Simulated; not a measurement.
# How long does CCSD(T) take for C2H8AlNSi?

C2H8AlNSi has 13 atoms, and is taken here as neutral and with spin multiplicity 1. A run at the CCSD(T)/def2-TZVPP level (289 basis functions) needed 4.1 min, on 4 threads of an Arm Neoverse V1.

Neighbour distances include: Al–N 1.97 Å, Si–C 1.87 Å, Al–C 2.02 Å, C–N 1.28 to 1.42 Å. Single points, run with an electronic-structure code. Each one ran with 4 threads of an Arm Neoverse V1.

| Method | Basis | Energy (hartree) | Correlation energy (hartree) | HOMO–LUMO gap (eV) | Dipole (D) | Wall time | Notes |
| --- | --- | --- | --- | --- | --- | --- | --- |
| PBE-D4 | def2-TZVPP (289 functions) | −667.26080 | – | 3.32 | 2.16 | 3.5 s | also forces |
| r²SCAN-D4 | def2-TZVPP (289 functions) | −667.58724 | – | 3.63 | 2.22 | 7.0 s | also forces |
| PBE0-D4 | def2-TZVPP (289 functions) | −667.32352 | – | 5.23 | – | 4.3 s |  |
| ωB97M-V | def2-TZVPP (289 functions) | −667.60725 | – | 9.30 | 2.31 | 17 s | also forces |
| ωB97X-V | def2-TZVPP (289 functions) | −667.59091 | – | 9.51 | – | 12 s |  |
| B2PLYP | def2-TZVPP (289 functions) | −667.36017 | – | – | – | 8.5 s | 13 frozen orbitals |
| MP2 | def2-QZVPP (551 functions) | −666.53335 | −0.80088 | – | – | 41 s | 13 frozen orbitals |
| CCSD(T) | def2-TZVPP (289 functions) | −666.54929 | −0.83931 | – | – | 4.1 min | 13 frozen orbitals |

On like hardware and at like settings, r²SCAN-D4/def2-TZVPP took about 2.0 times as long as PBE-D4/def2-TZVPP, and ωB97M-V/def2-TZVPP about 4.7 times. No ratio to PBE-D4/def2-TZVPP is drawn for the other higher levels, since the runs differ in settings.

The CCSD(T)/def2-TZVPP run was launched with `dft run in.yaml --threads 4 --pin off --events-out ev --progress --plain --max-ram 10444MiB`.

Times are wall-clock times, each measured once on a host shared with other jobs, which makes it rough. The program was a development build of December 2026, and later builds may differ in speed. Unless noted, its times include a search for a lower state from other starts. Results belong to these settings; their convergence is not shown here.
